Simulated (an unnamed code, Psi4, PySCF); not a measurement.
# The cost of calculations on H2S3

H2S3 has 5 atoms, and is taken here with a charge of +1 and with spin multiplicity 2.

Neighbour distances: S–S 2.05 Å, S–H 1.34 Å. Single points, run with PySCF 2.14.0. Settings: STO-3G (29 functions); unrestricted. Each one ran with 1 thread of an AMD EPYC 9R45 (Zen 5).

| Method | Energy (hartree) | Correlation energy (hartree) | Wall time | Notes |
| --- | --- | --- | --- | --- |
| PBE | −1181.73664 | – | 6.6 s |  |
| SVWN5 | −1178.07122 | – | 6.0 s |  |
| r²SCAN | −1182.23916 | – | 9.6 s |  |
| B3LYP | −1182.27591 | – | 4.5 s |  |
| M06-2X | −1182.30002 | – | 8.4 s |  |
| PBE0 | −1181.88938 | – | 4.5 s |  |
| B2PLYP | −1181.78984 | – | 5.1 s | 15 frozen orbitals |
| MP2 | −1180.52322 | −0.07020 | 0.42 s | 15 frozen orbitals |
| CISD | −1180.54826 | −0.09525 | 0.44 s | 15 frozen orbitals |
| CCSD(T) | −1180.55722 | −0.10420 | 0.54 s | 15 frozen orbitals |

On like hardware and at like settings, r²SCAN took about 1.5 times as long as PBE, and PBE0 about 0.68 times. A ratio under one can come from fewer iterations or a quieter host. No ratio to PBE is drawn for some of the others, because of a very short run or possibly different loads on the hosts. MP2 gives 67 % of the correlation energy of CCSD(T). The T1 diagnostic reaches 0.060, so coupled cluster is less dependable here than usual.

The geometry is the same as above. Single points, computed with Psi4 1.11. Settings: 6-311+G** (102 functions); unrestricted. Each one ran with 1 thread of an Intel Xeon Platinum 8259CL (Cascade Lake).

| Method | Energy (hartree) | Correlation energy (hartree) | Notes |
| --- | --- | --- | --- |
| ωB97X-V | −1195.24418 | – |  |
| DSD-PBEP86 | −1194.45327 | – | 15 frozen orbitals; density fitting for correlation |
| MP3 | −1193.84445 | −0.41188 | 15 frozen orbitals |

No ratio to ωB97X-V is drawn for DSD-PBEP86 or MP3, since the runs differ in settings.

Another geometry was used too. Neighbour distances: S–S 2.05 Å, S–H 1.35 Å. Single points, run with the unnamed code. Settings: unrestricted. Each one ran with 2 threads of an Arm Neoverse V2.

| Method | Basis | Energy (hartree) | Correlation energy (hartree) | Notes |
| --- | --- | --- | --- | --- |
| PBE-D4 | def2-TZVPP (154 functions) | −1194.98162 | – |  |
| r²SCAN-D4 | def2-TZVPP (154 functions) | −1195.39746 | – |  |
| B3LYP-D4 | def2-TZVPP (154 functions) | −1195.53513 | – |  |
| B2PLYP | def2-TZVPP (154 functions) | −1195.08988 | – | 15 frozen orbitals |
| MP2 | def2-QZVPP (270 functions) | −1194.04417 | −0.53877 | 15 frozen orbitals |
| CCSD(T) | def2-TZVPP (154 functions) | −1194.04753 | −0.57701 | 15 frozen orbitals |

No ratio to PBE-D4/def2-TZVPP is drawn for the higher levels, because of different settings or searches for a lower state. The T1 diagnostic reaches 0.049, so coupled cluster is less dependable here than usual.

The CCSD(T)/def2-TZVPP run was launched with `dft run in.yaml --threads 2 --pin off --events-out ev --progress --plain --max-ram 4352MiB`.

Each time is the wall time of a single run on a host shared with other jobs, which makes it rough. The unnamed code was a development build of December 2026. The results hold for the settings shown, and need not be converged.
